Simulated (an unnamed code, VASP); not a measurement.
# ZnIn15P15: results and run times by method

The system is a supercell of composition ZnIn15P15 with a charge of +2 per cell. A run at the r²SCANh level (31 atoms, 1×1×1 k mesh) needed 4.6 min in VASP, on one NVIDIA H100 GPU and 1 MPI rank on an AMD EPYC 7R13 (Zen 3).

Cell: 31 atoms, edges of 10.233 Å, angles of 109.5°, 26.61 Å³ per atom. Single points with forces and stress, computed with VASP 6.6.1. Settings: a 1×1×1 k mesh; no spin polarisation.
- PBE (plane waves to 400 eV with PAW (In_d, P, Zn)): 2.5 min with 1 MPI rank on an AMD EPYC (Zen 5); largest force 0.039 eV/Å
- r²SCANh (plane waves to 440 eV with PAW (In_d, P, Zn); PRECFOCK = Fast): 4.6 min on one NVIDIA H100 GPU and 1 MPI rank on an AMD EPYC 7R13 (Zen 3); largest force 0.192 eV/Å

No ratio is drawn from the two times, since the runs differ in hardware and settings. The time of r²SCANh includes a first step with PBE, which took 50 s.

Cell: 31 atoms, edges of 10.233 Å, angles of 109.5°, 26.61 Å³ per atom. Its atoms' positions may differ from those above. Single points with forces, run with the unnamed code. Settings: no spin polarisation. Hardware for each run: one NVIDIA H100 GPU and 2 threads of an AMD EPYC 7R13 (Zen 3).
- PBE (plane waves to 420 eV with PAW (an earlier set); 2×2×2 shifted mesh): gap 1.49 eV, largest force 0.050 eV/Å
- r²SCAN (plane waves to 500 eV with PAW (an earlier set); 1×1×1 shifted mesh): gap 1.63 eV, largest force 0.085 eV/Å

Each step of the r²SCANh run was launched with `mpirun -np 1 vasp_gam > vasp.out`.

Each time is the wall time of a single run on a shared host, where other jobs can slow it. Other jobs may have used the GPU too. The unnamed code was a development build of December 2026. Gaps lie between the cell's highest filled and lowest empty level on the k mesh. The 1×1×1 mesh is coarse, and a denser one would cost more. Results belong to these settings; their convergence is not shown here.
